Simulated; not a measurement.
# N2H3O at 2 levels of theory: results, times and hardware

N2H3O (SMILES [NH]NO) has 6 atoms, and is taken here as neutral and with spin multiplicity 2. A run at the r²SCAN-D4/def2-SVP level (57 basis functions) took 2.0 s, on 1 thread of an Arm Neoverse V1.

Neighbour distances: N–O 1.40 Å, N–N 1.32 Å, O–H 0.97 Å, N–H 1.01 to 1.02 Å. Single points, run with an electronic-structure code. Settings: unrestricted. Hardware for each run: 1 thread of an Arm Neoverse V1.

| Method | Basis | Energy (hartree) | Wall time | Notes |
| --- | --- | --- | --- | --- |
| r²SCAN-D4 | def2-SVP (57 functions) | −186.15796 | 2.0 s | no search from other starts |
| HF | STO-3G (18 functions) | −182.94352 | 0.10 s |  |

No cost ratio is given, since the runs differ in settings.

The r²SCAN-D4/def2-SVP run was launched with `dft run input.yaml --threads 1 --pin off --max-ram 2610MiB --events-out events.jsonl --progress --plain --runs-dir runs`.

Times are wall-clock times, each measured once on a shared host, where other jobs can slow it. The times of the program are those of a development build of December 2026. Unless noted, its times include a search for a lower state from other starts. Results belong to these settings; their convergence is not shown here.
